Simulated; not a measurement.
# The cost of calculations on ZrSb2

The system is a periodic cell of composition ZrSb2. A relaxation of cell and atoms at the r²SCAN level (24 atoms, 3×2×8 k mesh) took 2.7 min, on 6 threads of an AMD EPYC 9R45 (Zen 5).

Starting cell: 24 atoms, space group Pnnm, edges of 9.967, 14.968 and 3.881 Å, angles of 90°, 24.13 Å³ per atom. Relaxation of cell and atoms, computed with an electronic-structure code. Settings: plane waves to 500 eV with PAW (an earlier set); a 3×2×8 k mesh; no spin polarisation. r²SCAN took 2.7 min on 6 threads of an AMD EPYC 9R45 (Zen 5). Result: relaxed volume 24.78 Å³/atom, no gap.

Starting cell: 24 atoms, space group Pnnm, edges of 10.050, 15.053 and 3.934 Å, angles of 90°, 24.80 Å³ per atom. Relaxation of cell and atoms, run with an electronic-structure code. Further output: fields on a grid. Settings: plane waves to 420 eV with PAW; a 4×4×10 k mesh; no spin polarisation. PBE took 15 min on 4 threads of an Arm Neoverse V2. Result: relaxed volume 24.89 Å³/atom, no gap.

The r²SCAN run was launched with `dft run input.yaml --threads 6 --pin off --max-ram 14336MiB --backend cpu --events-out ev --progress --plain --runs-dir out`.

Each time is the wall time of a single run on a host shared with other jobs, which makes it rough. The program was a development build of December 2026, and later builds may differ in speed. Results belong to these settings; their convergence is not shown here.
